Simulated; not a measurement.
# What PBE and CCSD(T) cost for CH2AlNS

CH2AlNS has 6 atoms, and is taken here as neutral and with spin multiplicity 1. A run at the CCSD(T)/def2-TZVPP level (174 basis functions) took 16 s, on 4 threads of an Arm Neoverse V1, building on an earlier run.

Neighbour distances: C–S 1.57 Å, Al–N 1.78 Å, C–N 1.20 Å, Al–H 1.57 Å. Single points, run with an electronic-structure code. Settings: no search from other starts. Each run used 4 threads of an Arm Neoverse V1.

| Method | Basis | Energy (hartree) | Correlation energy (hartree) | HOMO–LUMO gap (eV) | Wall time | Notes |
| --- | --- | --- | --- | --- | --- | --- |
| LDA | def2-TZVP (148 functions) | −731.54409 | – | 3.43 | 0.55 s | started from an earlier run |
| PBE-D4 | def2-TZVP (148 functions) | −734.35370 | – | 3.51 | 1.0 s | started from an earlier run |
| B97M-V | def2-TZVP (148 functions) | −734.60972 | – | 3.91 | 3.5 s | started from an earlier run |
| r²SCAN-D4 | def2-TZVP (148 functions) | −734.66452 | – | 4.06 | 2.2 s | started from an earlier run |
| HF | 6-31G (48 functions) | −732.82969 | – | 10.32 | 0.20 s |  |
| HSE06-D4 | def2-TZVP (148 functions) | −734.38583 | – | 4.61 | 1.2 s | started from an earlier run |
| ωB97M-V | def2-TZVP (148 functions) | −734.69751 | – | 9.04 | 4.0 s | started from an earlier run |
| ωB97X-V | def2-TZVP (148 functions) | −734.63063 | – | 9.41 | 3.5 s | started from an earlier run |
| B2PLYP | def2-TZVP (148 functions) | −734.45371 | – | – | 2.0 s | 12 frozen orbitals; started from an earlier run |
| MP2 | def2-TZVP (148 functions) | −733.60177 | −0.57894 | – | 0.90 s | 12 frozen orbitals; started from an earlier run |
| RPA@PBE | def2-TZVP (148 functions) | −733.92140 | −0.94888 | – | 1.8 s | 12 frozen orbitals; started from an earlier run |
| CCSD(T) | def2-TZVPP (174 functions) | −733.66550 | −0.64225 | – | 16 s | 12 frozen orbitals; started from an earlier run |

No ratio to PBE-D4/def2-TZVP is drawn for the higher levels, because of different settings or a start from an earlier run.

The CCSD(T)/def2-TZVPP run was launched with `dft run in.yaml --threads 4 --pin off --events-out ev --progress --plain --max-ram 3916MiB`.

Each time is the wall time of a single run on a shared host, where other jobs can slow it. The program was a development build of December 2026, and later builds may differ in speed. The results hold for the settings shown, and need not be converged.
